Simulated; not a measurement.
What HF and r²SCAN cost for GeP2H2

GeP2H2 (SMILES P[P]#[Ge-]) has 5 atoms, and is taken here with a charge of −1 and with spin multiplicity 2. A run at the r²SCAN-D4/def2-SVPD level (102 basis functions) needed 1.8 s, on 2 threads of an Intel Xeon 6975P-C (Granite Rapids). Every run below took under ten seconds.

Neighbour distances: Ge–P 2.19 Å, P–P 2.15 Å, P–H 1.39 Å. Single points, computed with an electronic-structure code. Settings: unrestricted. Each run used 2 threads of an Intel Xeon 6975P-C (Granite Rapids).

Method     Basis                      Energy (hartree)  Wall time  Notes
r²SCAN-D4  def2-SVPD (102 functions)  −2760.41330       1.8 s      no search from other starts
HF         STO-3G (38 functions)      −2726.52573       0.66 s

No cost ratio is given, since the runs differ in settings. The highest filled level lies above zero in at least one run, where the extra charge is then held only by the finite basis. ⟨S²⟩ of the unrestricted determinant reaches 1.35, against 0.75 for a pure spin state.

The r²SCAN-D4/def2-SVPD run was launched with:
    dft run input.yaml --threads 2 --pin off --max-ram 4350MiB --events-out events.jsonl --progress --plain --runs-dir runs

Times are wall-clock times, each measured once on a host shared with other jobs, which makes it rough. The times of the program are those of a development build of December 2026. Unless noted, its times include a search for a lower state from other starts. Results belong to these settings; their convergence is not shown here.
